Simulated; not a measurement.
# Na7NbO6: results and run times by method

The system is a crystal of composition Na7NbO6. A run at the r²SCAN level (14 atoms, 4×4×4 k mesh) needed 51 s, on 1 thread of an Arm Neoverse V1.

Cell: 14 atoms, space group R3, edges of 6.437 Å, angles of 60.4°, 13.60 Å³ per atom. Single points with forces, stress, populations and field gradients, computed with an electronic-structure code. Settings: a 4×4×4 k mesh; no spin polarisation. Each run used 1 thread of an Arm Neoverse V1.

| Method | Basis | Gap (eV) | Pressure (GPa) | Largest force (eV/Å) | Wall time | Notes |
| --- | --- | --- | --- | --- | --- | --- |
| PBE | PAW, 420 eV | 2.79 | −1.3 | 0.362 | 26 s | also fields on a grid |
| r²SCAN | PAW, 500 eV | 3.29 | −4.4 | 0.524 | 51 s |  |

No cost ratio is given, since the runs differ in settings.

The r²SCAN run was launched with `dft run input.yaml --threads 1 --pin off --max-ram 2560MiB --backend cpu --events-out ev --progress --plain --runs-dir out`.

Each time is the wall time of a single run on a shared host, where other jobs can slow it. The program was a development build of December 2026, and later builds may differ in speed. Gaps are read on the k mesh, which can miss the band edges. Results belong to these settings; their convergence is not shown here.
